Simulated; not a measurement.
Ga2BHF: results and run times by method

Ga2BHF has 5 atoms, and is taken here with a charge of +1 and with spin multiplicity 3, which need not be its ground state. A run at the PBE0/def2-TZVPD level (194 basis functions) needed 13 s, on 2 threads of an Intel Xeon 6975P-C (Granite Rapids). Every run below took under a minute.

Neighbour distances: Ga–B 2.24 Å, B–F 1.31 Å, B–H 1.21 Å. No bond of normal length joins GaBHF and Ga, which come within 3.08 Å. Single point, run with an electronic-structure code. Settings: def2-TZVPD (194 functions); unrestricted. PBE0 took 13 s on 2 threads of an Intel Xeon 6975P-C (Granite Rapids). Result: energy −3974.14564 hartree.

Another geometry was used too. Neighbour distances: Ga–B 2.26 Å, B–F 1.39 Å, B–H 1.17 Å. No bond of normal length joins GaBHF and Ga, which come within 3.15 Å. Single point, run with an electronic-structure code. Settings: def2-SVP (97 functions); unrestricted; no search from other starts. r²SCAN-D4 took 1.9 s on 2 threads of an Intel Xeon 6975P-C (Granite Rapids). Result: energy −3974.02737 hartree.

The PBE0/def2-TZVPD run was launched with:
    dft run input.yaml --threads 2 --pin off --max-ram 4350MiB --events-out events.jsonl --progress --plain --runs-dir runs

Times are wall-clock times, each measured once on a host shared with other jobs, which makes it rough. The times of the program are those of a development build of December 2026. Unless noted, its times include a search for a lower state from other starts. The results hold for the settings shown, and need not be converged.
